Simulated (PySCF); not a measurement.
# The cost of calculations on C5H8FO

C5H8FO (SMILES CC([O-])=C(C)CF) has 15 atoms, and is taken here with a charge of −1 and with spin multiplicity 1. An NMR calculation at the PBE0/pcSseg-1 level (159 basis functions) needed 16 s in PySCF, on 1 thread of an Arm Neoverse V2. Every run below took under a minute.

Neighbour distances: C–F 1.47 Å, C–O 1.26 Å, C–C 1.41 to 1.54 Å, C–H 1.10 to 1.11 Å. NMR calculation, computed with PySCF 2.14.0 (with in-house routines). Settings: pcSseg-1 (159 functions); density fitting. PBE0 took 16 s on 1 thread of an Arm Neoverse V2. Result: mean C shielding 105.7 ppm, mean H shielding 28.78 ppm, HOMO–LUMO gap 5.44 eV.

The geometry is the same as above. Single point, computed with PySCF 2.14.0 (with in-house routines). Settings: ma-def2-TZVP (293 functions); density fitting. ωB97X-D3(BJ) took 27 s on 1 thread of an Arm Neoverse V2. Result: energy −370.70381 hartree, HOMO–LUMO gap 6.51 eV.

Times are wall-clock times, each measured once on a host shared with other jobs, which makes it rough. The results hold for the settings shown, and need not be converged.
